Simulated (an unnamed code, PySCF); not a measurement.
C4H11N: results and run times by method

C4H11N (SMILES CC(C)CN) has 16 atoms, and is taken here as neutral and with spin multiplicity 1. A run at the CCSD(T)/cc-pVTZ level (299 basis functions) finished in 11 min in the unnamed code, on 4 threads of an Intel Xeon at 2.7 GHz.

Neighbour distances: C–N 1.46 Å, C–C 1.53 to 1.54 Å, N–H 1.01 Å, C–H 1.09 to 1.10 Å. Single points, computed with the unnamed code. Each one ran with 4 threads of an Intel Xeon at 2.7 GHz.

Method     Basis                       Energy (hartree)  Dipole (D)  Wall time  Notes
BLYP-D4    def2-TZVPP                  −213.78320        1.26        4.8 s      also forces
PBE-D4     def2-TZVPP                  −213.59421        1.25        4.5 s      also forces
r²SCAN-D4  def2-TZVPP                  −213.75099        1.29        5.8 s      also forces
B3LYP-D4   def2-TZVPP                  −213.91138        1.31        7.3 s      also forces
PBE0-D4    def2-TZVPP                  −213.62954        1.31        7.1 s      also forces
ωB97M-V    def2-TZVPP                  −213.76107        1.33        14 s       also forces
PBE-QIDH   def2-TZVPP                  −213.59503        –           10 s
MP2        cc-pVTZ-DK (299 functions)  −213.41688        –           6.6 s      scalar-relativistic
CCSD(T)    cc-pVTZ (299 functions)     −213.42099        –           11 min

No ratio to PBE-D4/def2-TZVPP is drawn for the higher levels, because of different settings or possibly different loads on the hosts.

Neighbour distances: C–N 1.46 Å, C–C 1.53 to 1.54 Å, N–H 1.01 Å, C–H 1.09 to 1.10 Å. Single points, run with PySCF 2.14.0. Settings: density fitting. Each one ran with 4 threads of an AMD EPYC 9R45 (Zen 5).

Method     Basis                       Energy (hartree)  Correlation energy (hartree)  HOMO–LUMO gap (eV)  Dipole (D)  Notes
PBE-D4     def2-TZVPP (309 functions)  −213.59436        –                             5.49                1.25
r²SCAN-D4  def2-TZVPP (309 functions)  −213.75111        –                             6.50                1.29
B3LYP-D4   def2-TZVPP (309 functions)  −213.91150        –                             7.18                1.31
B2PLYP     def2-TZVPP (309 functions)  −213.68132        –                             –                   –           5 frozen orbitals
MP2        cc-pVTZ (304 functions)     −213.32908        −0.93023                      –                   –           5 frozen orbitals
CCSD(T)    cc-pVDZ (125 functions)     −213.18665        −0.84985                      –                   –           5 frozen orbitals

The CCSD(T)/cc-pVTZ run was launched with:
    dft run input.yaml --threads 4 --pin off --max-ram 11264MiB --backend cpu --events-out ev --progress --plain --runs-dir out

Each time is the wall time of a single run on a host shared with other jobs, which makes it rough. The unnamed code was a development build of December 2026, and later builds may differ in speed. Unless noted, its times include a search for a lower state from other starts. The results hold for the settings shown, and need not be converged.
